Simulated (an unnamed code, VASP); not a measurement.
# NdO at 2 levels of theory: results, times and hardware

The system is a crystal of composition NdO. A run at the HSE06 level (2 atoms, 4×4×4 k mesh) finished in 23 min in VASP, with 1 MPI rank on an Intel Xeon.

Cell: 2 atoms, space group Fm-3m, edges of 3.599 Å, angles of 60°, 16.48 Å³ per atom. Single point with populations and fields on a grid, computed with VASP 6.6.1. Settings: plane waves to 520 eV with PAW (Nd, O); a 4×4×4 k mesh; spin-polarised. HSE06 took 23 min with 1 MPI rank on an Intel Xeon. Result: no gap, pressure −6.6 GPa, net moment 3.72 μB.

The time of HSE06 includes a first step with PBE, which took 18 s.

Another cell: 2 atoms, space group Fm-3m, edges of 3.559 Å, angles of 60°, 15.93 Å³ per atom. Single point with forces and stress, computed with the unnamed code. Settings: plane waves to 420 eV with PAW; a 12×12×12 k mesh; no spin polarisation; PBE. Result: no gap, pressure −9.9 GPa.

Each step of the HSE06 run was launched with `mpirun -np 1 vasp_std > vasp.out`.

Times are wall-clock times, each measured once on a host shared with other jobs, which makes it rough. The 4×4×4 mesh is coarse, and a denser one would cost more. Some runs may not have reached the lowest state. The results hold for the settings shown, and need not be converged.
